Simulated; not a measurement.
# C9H14O3S2 at 6 levels of theory: results, times and hardware

C9H14O3S2 (SMILES CS(=O)(=O)[O-].C[S+](C)c1ccccc1) has 28 atoms, and is taken here as neutral and with spin multiplicity 1. A run at the MP2/def2-SVP level (274 basis functions) took 15 s, on 4 threads of an Arm Neoverse V2, building on an earlier run.

Neighbour distances: S–O 1.47 to 1.51 Å, C–S 1.78 to 1.82 Å, C–C 1.39 Å, C–H 1.09 to 1.11 Å. No bond of normal length joins CH3O3S and C8H11S, which come within 1.86 Å. Single points, run with an electronic-structure code. Settings: no search from other starts. Each one ran with 4 threads of an Arm Neoverse V2.

| Method | Basis | Energy (hartree) | Correlation energy (hartree) | HOMO–LUMO gap (eV) | Dipole (D) | Wall time | Notes |
| --- | --- | --- | --- | --- | --- | --- | --- |
| PBE-D4 | def2-TZVP (530 functions) | −1372.65847 | – | 2.92 | 7.17 | 19 s | started from an earlier run; also forces |
| r²SCAN-D4 | def2-TZVP (530 functions) | −1373.30863 | – | 3.38 | – | 30 s | started from an earlier run |
| HF | 6-31G (162 functions) | −1367.90157 | – | 12.29 | – | 3.3 s |  |
| B3LYP-D4 | 6-31G (162 functions) | −1372.95148 | – | 5.18 | – | 6.5 s |  |
| PBE0-D4 | def2-TZVP (530 functions) | −1372.74630 | – | 5.33 | 7.45 | 64 s | started from an earlier run; also forces |
| MP2 | def2-SVP (274 functions) | −1369.84161 | −2.06616 | – | – | 15 s | 22 frozen orbitals; started from an earlier run |

On like hardware and at like settings, B3LYP-D4/6-31G took about 2.0 times as long as HF/6-31G. No ratio to HF/6-31G is drawn for PBE0-D4/def2-TZVP or MP2/def2-SVP, since the runs differ in settings.

The MP2/def2-SVP run was launched with `dft run in.yaml --threads 4 --pin off --events-out ev --progress --plain --max-ram 6963MiB`.

Each time is the wall time of a single run on a host shared with other jobs, which makes it rough. The times of the program are those of a development build of December 2026. The results hold for the settings shown, and need not be converged.
